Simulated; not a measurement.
# ScGa47N48: results and run times by method

The system is a supercell of composition ScGa47N48 with a charge of −1 per cell. A run at the HSE06 level (96 atoms, 1×1×1 shifted k mesh) took 1.9 min, on one NVIDIA H100 GPU and 4 threads of an AMD EPYC 7R13 (Zen 3), building on an earlier run.

Cell: 96 atoms, edges of 11.150, 11.150 and 10.487 Å, angles of 90°, 90° and 120°, 11.76 Å³ per atom. Single points with forces, run with an electronic-structure code. Settings: spin-polarised; total moment held. Each one ran with one NVIDIA H100 GPU and 4 threads of an AMD EPYC 7R13 (Zen 3).

| Method | Basis | k mesh | Gap (eV) | Largest force (eV/Å) | Net moment (μB) | Wall time | Notes |
| --- | --- | --- | --- | --- | --- | --- | --- |
| PBE | PAW (an earlier set), 420 eV | 2×2×2 shifted | none | 0.028 | 1.00 | 32 s | started from an earlier run; also populations, field gradients and analysis of states |
| r²SCAN | PAW (an earlier set), 500 eV | 1×1×1 shifted | 0.05 | 0.208 | 1.00 | 8.0 s |  |
| HSE06 | PAW (an earlier set), 420 eV | 1×1×1 shifted | 0.25 | 0.157 | 1.00 | 1.9 min | started from an earlier run; also populations, field gradients and analysis of states |

No ratio to PBE is drawn for r²SCAN or HSE06, since the runs differ in settings. At one k point in this cell, the results of HSE06 may be off.

Times are wall-clock times, each measured once on a host shared with other jobs, which makes it rough. Other jobs may have used the GPU too. The times of the program are those of a development build of December 2026. With spin, its times can include a search for a lower state. Gaps lie between the cell's highest filled and lowest empty level on the k mesh. Results belong to these settings; their convergence is not shown here.
